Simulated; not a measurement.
# The cost of calculations on SrEuIn2

The system is a crystal of composition SrEuIn2. A relaxation of cell and atoms at the r²SCAN level (4 atoms, 10×10×10 k mesh) finished in 7.7 min, on 1 thread of an Arm Neoverse N1.

Starting cell: 4 atoms, space group Fm-3m, edges of 5.664 Å, angles of 60°, 32.12 Å³ per atom. Relaxations of cell and atoms, run with an electronic-structure code. Further output: populations. Settings: a 10×10×10 k mesh; spin-polarised.

| Method | Basis | Relaxed volume (Å³/atom) | Gap (eV) | Net moment (μB) | Wall time | Hardware |
| --- | --- | --- | --- | --- | --- | --- |
| PBE | PAW, 420 eV | 32.37 | none | 6.99 | 2.1 min | 1 thread, AMD EPYC 7R43 (Zen 3) |
| r²SCAN | PAW, 500 eV | 32.01 | none | 7.03 | 7.7 min | 1 thread, Arm Neoverse N1 |

No ratio is drawn from the two times, since the runs differ in hardware and settings.

The r²SCAN run was launched with `dft run input.yaml --threads 1 --pin off --max-ram 2560MiB --backend cpu --events-out ev --progress --plain --runs-dir out`.

Each time is the wall time of a single run on a shared host, where other jobs can slow it. The times of the program are those of a development build of December 2026. With spin, its times can include a search for a lower state. Some runs may not have reached the lowest state. The results hold for the settings shown, and need not be converged.
